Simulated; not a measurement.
# The cost of calculations on Na2Cu4Zn

The system is a crystal of composition Na2Cu4Zn. A run at the r²SCAN level (7 atoms, 6×6×6 k mesh) took 32 s, on 1 thread of an Arm Neoverse V2. Every run below took under five minutes.

Cell: 7 atoms, space group P6/mmm, edges of 5.119, 5.119 and 5.000 Å, angles of 90°, 90° and 120°, 16.21 Å³ per atom. Single points with forces and stress, computed with an electronic-structure code. Settings: a 6×6×6 k mesh; no spin polarisation. Each run used 1 thread of an Arm Neoverse V2.
- PBE (plane waves to 420 eV with PAW; also bands on a path, DOS, Bader charges, populations and fields on a grid): 95 s; no gap, pressure 0.0 GPa
- r²SCAN (plane waves to 500 eV with PAW): 32 s; no gap, pressure −3.0 GPa

No cost ratio is given, since the runs differ in settings.

The r²SCAN run was launched with `dft run input.yaml --threads 1 --pin off --max-ram 2560MiB --backend cpu --events-out ev --progress --plain --runs-dir out`.

Times are wall-clock times, each measured once on a host shared with other jobs, which makes it rough. The times of the program are those of a development build of December 2026. The results hold for the settings shown, and need not be converged.
